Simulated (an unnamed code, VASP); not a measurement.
# Ba2HfZrO6 at 3 levels of theory: results, times and hardware

The system is a periodic cell of composition Ba2HfZrO6. A run at the HSE06 level (40 atoms, 1×1×1 k mesh) needed 3.2 min in VASP, on one NVIDIA H100 GPU and 1 MPI rank on an AMD EPYC 7R13 (Zen 3).

Cell: 40 atoms, space group P-1, edges of 8.334 Å, angles of 90°, 14.47 Å³ per atom. Single points with forces and stress, computed with VASP 6.6.1. Settings: a 1×1×1 k mesh; no spin polarisation.

| Method | Basis | Gap (eV) | Pressure (GPa) | Largest force (eV/Å) | Wall time | Hardware | Notes |
| --- | --- | --- | --- | --- | --- | --- | --- |
| r²SCAN | PAW (Ba_sv, Hf_pv, O, Zr_sv), 660 eV | 3.75 | 4.7 | 0.223 | 17 min | 1 MPI rank, Intel Xeon Platinum 8375C (Ice Lake) |  |
| HSE06 | PAW (Ba_sv, Hf_pv, O, Zr_sv), 520 eV | 4.77 | 3.2 | 0.138 | 3.2 min | 1 × NVIDIA H100 + 1 MPI rank, AMD EPYC 7R13 (Zen 3) | PRECFOCK = Fast |

No ratio is drawn from the two times, since the runs differ in hardware and settings. The times of r²SCAN and HSE06 include a first step with PBE, which took 3.7 min and 46 s. A busy host probably lengthened the run of HSE06.

Starting cell: 40 atoms, space group P1, edges of 8.341 Å, angles of 90°, 14.51 Å³ per atom. Relaxation of the atoms and part of the cell, computed with the unnamed code. Further output: populations. Settings: plane waves to 420 eV with PAW; a 1×1×1 shifted k mesh; no spin polarisation; symmetry off; PBEsol. Result: relaxed volume 14.47 Å³/atom, gap 4.19 eV.

Each step of the HSE06 run was launched with `mpirun -np 1 vasp_gam > vasp.out`.

Each time is the wall time of a single run on a shared host, where other jobs can slow it. Other jobs may have used the GPU too. The unnamed code was a development build of December 2026. Gaps are read on the k mesh, which can miss the band edges. The 1×1×1 mesh is coarse, and a denser one would cost more. The results hold for the settings shown, and need not be converged.
